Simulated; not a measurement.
How long does HSE06 take for MgGa32N32?

The system is a supercell of composition MgGa32N32. A run at the HSE06 level (65 atoms, 1×1×1 shifted k mesh) finished in 14 s, on one NVIDIA GB200 GPU and 8 threads of an Arm Neoverse V2. Every run below took under a minute.

Cell: 65 atoms, edges of 8.996 Å, angles of 90°, 11.20 Å³ per atom. Single point with forces, populations and analysis of states, run with an electronic-structure code. Settings: plane waves to 420 eV with PAW; a 1×1×1 shifted k mesh; no spin polarisation; symmetry off. HSE06 took 14 s on one NVIDIA GB200 GPU and 8 threads of an Arm Neoverse V2. Result: gap 1.23 eV, largest force 0.105 eV/Å.

At one k point in this cell, the results of HSE06 may be off.

Starting cell: 65 atoms, edges of 8.996 Å, angles of 90°, 11.20 Å³ per atom. Its atoms' positions may differ from those above. Relaxation of the atoms, run with an electronic-structure code. Further output: populations. Settings: plane waves to 420 eV with PAW; a 1×1×1 shifted k mesh; no spin polarisation; symmetry off. PBEsol took 4.2 s on one NVIDIA GB200 GPU and 8 threads of an Arm Neoverse V2. Result: gap 0.98 eV.

The HSE06 run was launched with:
    dft run in.yaml --threads 8 --pin off --max-ram 118750MiB --runs-dir r --events-out ev --progress --plain --backend cuda --devices 0, --max-vram 170GiB

Times are wall-clock times, each measured once on a host shared with other jobs, which makes it rough. Other jobs may have used the GPU too. The times of the program are those of a development build of December 2026. Gaps lie between the cell's highest filled and lowest empty level on the k mesh. The 1×1×1 mesh is coarse, and a denser one would cost more. The results hold for the settings shown, and need not be converged.
